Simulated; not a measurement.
Timings for C3H3FLiNa: HF and r²SCAN

C3H3FLiNa has 9 atoms, and is taken here as neutral and with spin multiplicity 1. A run at the r²SCAN-D4/def2-SVP level (95 basis functions) needed 1.7 s, on 2 threads of an Arm Neoverse V2.

Neighbour distances include: Na–F 1.90 Å, Na–C 2.38 Å, Na–Li 2.57 Å, C–C 1.21 to 1.46 Å. Single points, computed with an electronic-structure code. Each one ran with 2 threads of an Arm Neoverse V2.

Method     Basis                    Energy (hartree)  Wall time  Notes
r²SCAN-D4  def2-SVP (95 functions)  −385.46075        1.7 s      no search from other starts
HF         STO-3G (37 functions)    −379.23420        0.14 s

No cost ratio is given, since the runs differ in settings.

The r²SCAN-D4/def2-SVP run was launched with:
    dft run input.yaml --threads 2 --pin off --max-ram 4350MiB --events-out events.jsonl --progress --plain --runs-dir runs

Times are wall-clock times, each measured once on a host shared with other jobs, which makes it rough. The times of the program are those of a development build of December 2026. Unless noted, its times include a search for a lower state from other starts. Results belong to these settings; their convergence is not shown here.
